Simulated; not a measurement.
# How long does CCSD(T) take for CH4N2S?

CH4N2S has 8 atoms, and is taken here with a charge of +1 and with spin multiplicity 2. A run at the CCSD(T)/def2-TZVPP level (191 basis functions) finished in 53 s, on 4 threads of an Intel Xeon 6975P-C (Granite Rapids).

Neighbour distances: C–S 1.79 Å, C–N 1.26 to 1.37 Å, S–H 1.34 Å, N–H 1.01 Å. Single points, run with an electronic-structure code. Settings: unrestricted. Hardware for each run: 4 threads of an Intel Xeon 6975P-C (Granite Rapids).

| Method | Basis | Energy (hartree) | Correlation energy (hartree) | Wall time | Notes |
| --- | --- | --- | --- | --- | --- |
| PBE-D4 | def2-TZVPP (191 functions) | −547.60380 | – | 2.0 s |  |
| r²SCAN-D4 | def2-TZVPP (191 functions) | −547.83460 | – | 3.4 s |  |
| B3LYP-D4 | def2-TZVPP (191 functions) | −547.96568 | – | 2.9 s |  |
| PBE0-D4 | def2-TZVPP (191 functions) | −547.63028 | – | 2.6 s |  |
| ωB97M-V | def2-TZVPP (191 functions) | −547.85220 | – | 11 s |  |
| B2PLYP | def2-TZVPP (191 functions) | −547.68588 | – | 7.5 s | 8 frozen orbitals |
| MP2 | def2-QZVPP (361 functions) | −547.14179 | −0.74022 | 26 s | 8 frozen orbitals |
| CCSD(T) | def2-TZVPP (191 functions) | −547.15675 | −0.77302 | 53 s | 8 frozen orbitals |

No ratio to PBE-D4/def2-TZVPP is drawn for the higher levels, because of different settings or searches for a lower state. ⟨S²⟩ of the unrestricted determinant reaches 0.91, against 0.75 for a pure spin state. The T1 diagnostic reaches 0.054, so coupled cluster is less dependable here than usual.

The CCSD(T)/def2-TZVPP run was launched with `dft run in.yaml --threads 4 --pin off --events-out ev --progress --plain --max-ram 10444MiB`.

Each time is the wall time of a single run on a host shared with other jobs, which makes it rough. The program was a development build of December 2026, and later builds may differ in speed. Unless noted, its times include a search for a lower state from other starts. Results belong to these settings; their convergence is not shown here.
